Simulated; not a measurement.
# The cost of calculations on Nb3BiN3

The system is a crystal of composition Nb3BiN3. A run at the r²SCAN level (14 atoms, 6×6×8 k mesh) needed 2.2 min, on 1 thread of an Arm Neoverse V2. Every run below took under five minutes.

Starting cell: 14 atoms, space group P6_3/m, edges of 8.494, 8.494 and 4.246 Å, angles of 90°, 90° and 120°, 18.95 Å³ per atom. Relaxation of cell and atoms, computed with an electronic-structure code. Settings: plane waves to 420 eV with PAW; a 3×3×4 k mesh; no spin polarisation. PBE took 2.3 min on 1 thread of an Arm Neoverse V2. Result: relaxed volume 18.92 Å³/atom, no gap.

Another cell: 14 atoms, space group P6_3/m, edges of 8.520, 8.520 and 4.234 Å, angles of 90°, 90° and 120°, 19.01 Å³ per atom. Single point with forces and stress, computed with an electronic-structure code. Settings: plane waves to 500 eV with PAW; a 6×6×8 k mesh; no spin polarisation. r²SCAN took 2.2 min on 1 thread of an Arm Neoverse V2. Result: no gap, pressure −1.7 GPa, largest force 0.229 eV/Å.

The r²SCAN run was launched with `dft run input.yaml --threads 1 --pin off --max-ram 2560MiB --backend cpu --events-out ev --progress --plain --runs-dir out`.

Times are wall-clock times, each measured once on a host shared with other jobs, which makes it rough. The program was a development build of December 2026, and later builds may differ in speed. The results hold for the settings shown, and need not be converged.
